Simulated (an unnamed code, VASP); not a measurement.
# How long does HSE06 take for Ba3Sr5O8?

The system is a periodic cell of composition Ba3Sr5O8. A run at the HSE06 level (64 atoms, 1×1×1 k mesh) finished in 24 s in the unnamed code, on one NVIDIA GB300 GPU and 8 threads of an Arm Neoverse V2.

Cell: 64 atoms, space group P1, edges of 10.533 Å, angles of 90°, 18.26 Å³ per atom. Single point with forces, populations and analysis of states, computed with the unnamed code. Settings: plane waves to 420 eV with PAW; a 1×1×1 k mesh; no spin polarisation. HSE06 took 24 s on one NVIDIA GB300 GPU and 8 threads of an Arm Neoverse V2. Result: gap 3.64 eV, largest force 0.085 eV/Å.

The cell is the same as above. Single point with forces, stress and fields on a grid, run with VASP 6.6.1. Settings: plane waves to 600 eV with PAW (Ba_sv, O, Sr_sv); a 1×1×1 shifted k mesh; no spin polarisation; symmetry off. PBEsol result: gap 2.84 eV, pressure 1.3 GPa, largest force 0.111 eV/Å.

The HSE06 run was launched with `dft run in.yaml --threads 8 --pin off --max-ram 118750MiB --runs-dir r --events-out ev --progress --plain --backend cuda --devices 0,`.

Times are wall-clock times, each measured once on a host shared with other jobs, which makes it rough. Other jobs may have used the GPU too. The times of the unnamed code are those of a development build of December 2026. Gaps are read on the k mesh, which can miss the band edges. The results hold for the settings shown, and need not be converged.
